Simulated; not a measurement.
# C6H3FS: results and run times by method

C6H3FS (SMILES C#Cc1sccc1F) has 11 atoms, and is taken here as neutral and with spin multiplicity 1. A run at the CCSD(T)/def2-SVP level (131 basis functions) finished in 20 s, on 4 threads of an Arm Neoverse V2. Every run below took under a minute.

Neighbour distances: C–S 1.73 to 1.75 Å, C–F 1.33 Å, C–C 1.22 to 1.42 Å, C–H 1.07 to 1.09 Å. Single points, computed with an electronic-structure code. Hardware for each run: 4 threads of an Arm Neoverse V2.
- MP2 (def2-TZVPP, 301 functions; 12 frozen orbitals): 7.8 s; energy −727.30852 hartree, correlation energy −1.34223 hartree
- CCSD(T) (def2-SVP, 131 functions; 12 frozen orbitals): 20 s; energy −726.60497 hartree, correlation energy −1.15959 hartree

No cost ratio is given, since the runs differ in settings.

Another geometry was used too. Neighbour distances: C–S 1.72 to 1.74 Å, C–F 1.34 Å, C–C 1.20 to 1.41 Å, C–H 1.05 to 1.07 Å. Single point, run with an electronic-structure code. Settings: def2-SVP (131 functions); no search from other starts. r²SCAN-D4 took 1.7 s on 4 threads of an Arm Neoverse V2. Result: energy −727.81510 hartree.

The CCSD(T)/def2-SVP run was launched with `dft run input.yaml --threads 4 --pin off --max-ram 7830MiB --events-out events.jsonl --progress --plain --runs-dir runs`.

Times are wall-clock times, each measured once on a shared host, where other jobs can slow it. The program was a development build of December 2026, and later builds may differ in speed. Unless noted, its times include a search for a lower state from other starts. The results hold for the settings shown, and need not be converged.
